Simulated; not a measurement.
# Timings for Al16Sb15: PBE, HSE06 and more

The system is a supercell of composition Al16Sb15. A run at the HSE06 level (31 atoms, 1×1×1 shifted k mesh) took 94 s, on 8 threads of an Intel Xeon Platinum 8488C (Sapphire Rapids), building on an earlier run.

Cell: 31 atoms, edges of 10.700 Å, angles of 109.5°, 30.42 Å³ per atom. Single points with forces, run with an electronic-structure code. Settings: a 1×1×1 shifted k mesh; spin-polarised; total moment held. Hardware for each run: 8 threads of an Intel Xeon Platinum 8488C (Sapphire Rapids).
- LDA (plane waves to 420 eV with PAW (an earlier set)): 8.9 s; gap 0.16 eV, largest force 0.180 eV/Å, net moment 1.00 μB
- PBE (plane waves to 550 eV with PAW (an earlier set)): 13 s; gap 0.25 eV, largest force 0.026 eV/Å, net moment 1.00 μB
- r²SCAN (plane waves to 500 eV with PAW (an earlier set)): 22 s; gap 0.51 eV, largest force 0.171 eV/Å, net moment 1.00 μB
- HSE06 (plane waves to 420 eV with PAW (an earlier set); started from an earlier run; also populations, field gradients and analysis of states): 94 s; largest force 0.183 eV/Å

No ratio to PBE is drawn for r²SCAN or HSE06, since the runs differ in settings. At one k point in this cell, the results of HSE06 may be off.

The HSE06 run was launched with `dft run input.yaml --threads 8 --pin off --max-ram 18841MiB --backend cpu --events-out ev --progress --plain --runs-dir out`.

Times are wall-clock times, each measured once on a shared host, where other jobs can slow it. The program was a development build of December 2026, and later builds may differ in speed. With spin, its times can include a search for a lower state. Gaps lie between the cell's highest filled and lowest empty level on the k mesh. The 1×1×1 mesh is coarse, and a denser one would cost more. The results hold for the settings shown, and need not be converged.
